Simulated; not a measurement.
Timings for In3AlN2: PBE and r²SCAN

The system is a crystal of composition In3AlN2. A run at the r²SCAN level (12 atoms, 8×8×8 k mesh) finished in 3.4 min, on 1 thread of an Arm Neoverse V1. Every run below took under ten minutes.

Cell: 12 atoms, space group Ibam, edges of 6.841 Å, angles of 120.3°, 83.9° and 127°, 17.63 Å³ per atom. Single points with forces and stress, computed with an electronic-structure code. Settings: an 8×8×8 k mesh; no spin polarisation. Each one ran with 1 thread of an Arm Neoverse V1.

Method  Basis        Gap (eV)  Pressure (GPa)  Largest force (eV/Å)  Wall time  Notes
PBE     PAW, 420 eV  none      0.0             0.003                 7.7 min    also bands on a path, DOS, populations and fields on a grid
r²SCAN  PAW, 500 eV  none      −3.0            0.121                 3.4 min

No ratio is drawn from the two times, since the runs differ in settings.

The r²SCAN run was launched with:
    dft run input.yaml --threads 1 --pin off --max-ram 2560MiB --backend cpu --events-out ev --progress --plain --runs-dir out

Each time is the wall time of a single run on a shared host, where other jobs can slow it. The times of the program are those of a development build of December 2026. The results hold for the settings shown, and need not be converged.
